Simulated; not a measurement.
# Timings for WH5OClF: HF and B3LYP

WH5OClF has 9 atoms, and is taken here as neutral and with spin multiplicity 2. A geometry optimisation at the B3LYP-D4/def2-SVP level (103 basis functions) finished in 30 s, on 4 threads of an AMD EPYC 9B45 (Zen 5). Every run below took under five minutes.

Neighbour distances at the start: W–Cl 2.26 Å, O–F 1.34 Å, W–H 1.68 to 1.70 Å, O–H 0.98 Å. No bond of normal length joins WH4Cl and HOF, which come within 2.30 Å. Geometry optimisation, computed with an electronic-structure code. Settings: def2-SVP (103 functions); unrestricted; core potential. B3LYP-D4 took 30 s on 4 threads of an AMD EPYC 9B45 (Zen 5). Result: energy −704.96276 hartree, dipole 1.57 D.

Neighbour distances at the start: W–Cl 2.29 Å, O–F 1.32 Å, W–H 1.68 to 1.69 Å, O–H 0.95 Å. No bond of normal length joins WH4Cl and HOF, which come within 2.72 Å. Geometry optimisation, run with an electronic-structure code. Settings: def2-SVP (103 functions); unrestricted; core potential. HF took 2.9 min on 2 threads of an Arm Neoverse N1. Result: energy −702.60337 hartree, dipole 1.39 D.

The B3LYP-D4 run was launched with `dft run input.yaml --threads 4 --pin off --max-ram 5120MiB --backend cpu --events-out ev --progress --plain --runs-dir out`.

Times are wall-clock times, each measured once on a host shared with other jobs, which makes it rough. The program was a development build of December 2026, and later builds may differ in speed. Unless noted, its times include a search for a lower state from other starts. The results hold for the settings shown, and need not be converged.
